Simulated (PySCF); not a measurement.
# C3H6O2 at 2 levels of theory: results, times and hardware

C3H6O2 (SMILES C[O+]C(C)=O) has 11 atoms, and is taken here with a charge of +1 and with spin multiplicity 2. A run at the PBE0-D3(BJ)/ma-def2-TZVP level (211 basis functions) took 26 s in PySCF, on 1 thread of an Arm Neoverse N1. Every run below took under five minutes.

Neighbour distances: C–O 1.19 to 1.40 Å, C–C 1.53 Å, C–H 1.09 to 1.10 Å. Single points, run with PySCF 2.14.0 (with in-house routines). Settings: ma-def2-TZVP (211 functions); unrestricted; density fitting. Each one ran with 1 thread of an Arm Neoverse N1.

| Method | Energy (hartree) | Wall time | Notes |
| --- | --- | --- | --- |
| M06-L | −268.08474 | 1.7 min |  |
| PBE0-D3(BJ) | −267.90256 | 26 s | continuum solvent, dichloromethane |

No cost ratio is given, since the runs differ in settings.

Times are wall-clock times, each measured once on a shared host, where other jobs can slow it. The results hold for the settings shown, and need not be converged.
